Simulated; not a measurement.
Timings for C3H6BFO: PBE, CCSD(T) and more

C3H6BFO (SMILES CB(O)C=CF) has 12 atoms, and is taken here as neutral and with spin multiplicity 1. A run at the CCSD(T)/def2-TZVPP level (270 basis functions) needed 3.7 min, on 4 threads of an Arm Neoverse V2. Every run below took under five minutes.

Neighbour distances include: C–F 1.33 Å, B–O 1.37 Å, C–C 1.32 Å, B–C 1.55 to 1.57 Å. Single points, run with an electronic-structure code. Each run used 4 threads of an Arm Neoverse V2.

Method     Basis                       Energy (hartree)  Correlation energy (hartree)  HOMO–LUMO gap (eV)  Dipole (D)  Wall time  Notes
PBE-D4     def2-TZVPP (270 functions)  −317.65660        –                             4.70                2.04        2.2 s      also forces
r²SCAN-D4  def2-TZVPP (270 functions)  −317.86073        –                             5.16                2.12        4.2 s      also forces
B3LYP-D4   def2-TZVPP (270 functions)  −318.05037        –                             6.42                2.23        4.0 s      also forces
PBE0-D4    def2-TZVPP (270 functions)  −317.67559        –                             6.88                –           2.3 s
ωB97X-V    def2-TZVPP (270 functions)  −317.92541        –                             11.45               –           6.5 s
B2PLYP     def2-TZVPP (270 functions)  −317.79093        –                             –                   –           5.0 s      6 frozen orbitals
MP2        def2-QZVPP (522 functions)  −317.43624        −1.15675                      –                   –           21 s       6 frozen orbitals
CCSD(T)    def2-TZVPP (270 functions)  −317.41901        −1.15380                      –                   –           3.7 min    6 frozen orbitals

At the same numerical settings on the same kind of machine, r²SCAN-D4/def2-TZVPP took about 1.8 times as long as PBE-D4/def2-TZVPP, and B3LYP-D4/def2-TZVPP about 1.8 times. No ratio to PBE-D4/def2-TZVPP is drawn for the other higher levels, since the runs differ in settings.

The CCSD(T)/def2-TZVPP run was launched with:
    dft run in.yaml --threads 4 --pin off --events-out ev --progress --plain --max-ram 10444MiB

Each time is the wall time of a single run on a host shared with other jobs, which makes it rough. The program was a development build of December 2026, and later builds may differ in speed. Unless noted, its times include a search for a lower state from other starts. Results belong to these settings; their convergence is not shown here.
